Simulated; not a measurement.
# How long does r²SCAN take for BGeH3F2?

BGeH3F2 (SMILES F[BH-](F)[GeH2+]) has 7 atoms, and is taken here as neutral and with spin multiplicity 1. A run at the r²SCAN-D4/def2-SVP level (89 basis functions) needed 1.3 s, on 2 threads of an AMD EPYC 7R43 (Zen 3).

Neighbour distances: B–Ge 2.39 Å, B–F 1.32 to 1.35 Å, Ge–H 1.58 Å, B–H 1.17 Å. Single points, run with an electronic-structure code. Hardware for each run: 2 threads of an AMD EPYC 7R43 (Zen 3).
- r²SCAN-D4 (def2-SVP, 89 functions; no search from other starts): 1.3 s; energy −2302.84492 hartree, HOMO–LUMO gap 2.89 eV
- HF (STO-3G, 36 functions): 0.24 s; energy −2273.95960 hartree

No ratio is drawn from the two times, since the runs differ in settings.

The r²SCAN-D4/def2-SVP run was launched with `dft run input.yaml --threads 2 --pin off --max-ram 4350MiB --events-out events.jsonl --progress --plain --runs-dir runs`.

Times are wall-clock times, each measured once on a shared host, where other jobs can slow it. The program was a development build of December 2026, and later builds may differ in speed. Unless noted, its times include a search for a lower state from other starts. Results belong to these settings; their convergence is not shown here.
